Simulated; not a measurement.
# Mo17Se36 at 2 levels of theory: results, times and hardware

The system is a supercell of composition Mo17Se36 with a charge of −1 per cell. A run at the HSE06 level (53 atoms, 1×1×1 shifted k mesh) finished in 3.1 min, on one NVIDIA H100 GPU and 2 threads of an AMD EPYC 7R13 (Zen 3), building on an earlier run. Every run below took under five minutes.

Cell: 53 atoms, edges of 9.744, 9.744 and 12.743 Å, angles of 90°, 90° and 120°, 19.77 Å³ per atom. Single points with forces, populations, field gradients and analysis of states, computed with an electronic-structure code. Settings: plane waves to 420 eV with PAW (an earlier set); spin-polarised; total moment held; started from an earlier run. Hardware for each run: one NVIDIA H100 GPU and 2 threads of an AMD EPYC 7R13 (Zen 3).

| Method | k mesh | Gap (eV) | Largest force (eV/Å) | Net moment (μB) | Wall time |
| --- | --- | --- | --- | --- | --- |
| PBE | 2×2×2 shifted | none | 0.338 | 3.00 | 54 s |
| HSE06 | 1×1×1 shifted | – | 0.621 | – | 3.1 min |

No ratio is drawn from the two times, since the runs differ in settings. At one k point in this cell, the results of HSE06 may be off.

Each time is the wall time of a single run on a host shared with other jobs, which makes it rough. Other jobs may have used the GPU too. The program was a development build of December 2026, and later builds may differ in speed. With spin, its times can include a search for a lower state. The 1×1×1 mesh is coarse, and a denser one would cost more. The results hold for the settings shown, and need not be converged.
